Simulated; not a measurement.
CH3FOSn: results and run times by method

CH3FOSn (SMILES C[O][Sn][F]) has 7 atoms, and is taken here as neutral and with spin multiplicity 1. A run at the CCSD(T)/def2-QZVPP level (343 basis functions) finished in 14 s, on one NVIDIA H100 GPU and 2 threads of an AMD EPYC 7R13 (Zen 3). Every run below took under a minute.

Neighbour distances: Sn–F 1.95 Å, Sn–O 1.96 Å, C–O 1.41 Å, C–H 1.09 to 1.10 Å. Single points, computed with an electronic-structure code. Settings: core potential.

Method      Basis                       Energy (hartree)  Correlation energy (hartree)  HOMO–LUMO gap (eV)  Dipole (D)  Wall time  Hardware                                            Notes
LDA         def2-TZVPP (185 functions)  −427.55848        –                             3.52                –           1.4 s      2 threads, AMD EPYC 7R13 (Zen 3)
BLYP        def2-TZVPP (185 functions)  −429.35939        –                             –                   –           2.0 s      2 threads, AMD EPYC 7R13 (Zen 3)
B97M-V      def2-TZVPP (185 functions)  −429.37768        –                             3.89                –           7.5 s      2 threads, AMD EPYC 7R13 (Zen 3)
r²SCAN-D4   def2-TZVPP (185 functions)  −429.41735        –                             3.94                1.65        3.7 s      2 threads, AMD EPYC 7R13 (Zen 3)                    also forces
HSE06-D4    def2-TZVPP (185 functions)  −429.20815        –                             4.80                –           2.9 s      2 threads, AMD EPYC 7R13 (Zen 3)
PBE0-D4     def2-TZVPP (185 functions)  −429.21966        –                             5.56                –           2.5 s      2 threads, AMD EPYC 7R13 (Zen 3)
r²SCANh-D4  def2-TZVPP (185 functions)  −429.39125        –                             4.70                –           4.0 s      2 threads, AMD EPYC 7R13 (Zen 3)
PBE-QIDH    def2-TZVPP (185 functions)  −428.98807        –                             –                   –           5.5 s      2 threads, AMD EPYC 7R13 (Zen 3)                    7 frozen orbitals
RPA@PBE     def2-TZVPP (185 functions)  −428.80943        −1.45463                      –                   –           5.5 s      2 threads, AMD EPYC 7R13 (Zen 3)                    7 frozen orbitals
CCSD(T)     def2-TZVPP (185 functions)  −428.42760        −1.00896                      –                   –           3.8 s      1 × NVIDIA H100 + 2 threads, AMD EPYC 7R13 (Zen 3)  7 frozen orbitals
CCSD(T)     def2-QZVPP (343 functions)  −428.68394        −1.25187                      –                   –           14 s       1 × NVIDIA H100 + 2 threads, AMD EPYC 7R13 (Zen 3)  7 frozen orbitals

No ratio to LDA/def2-TZVPP is drawn for the higher levels, because of different hardware or settings or possibly different loads on the hosts.

The CCSD(T)/def2-QZVPP run was launched with:
    dft run in.yaml --threads 2 --pin off --events-out ev --progress --plain --max-ram 22528MiB --backend cuda --devices 0, --max-vram 18GiB

Each time is the wall time of a single run on a shared host, where other jobs can slow it. Other jobs may have used the GPU too. The program was a development build of December 2026, and later builds may differ in speed. Unless noted, its times include a search for a lower state from other starts. Results belong to these settings; their convergence is not shown here.
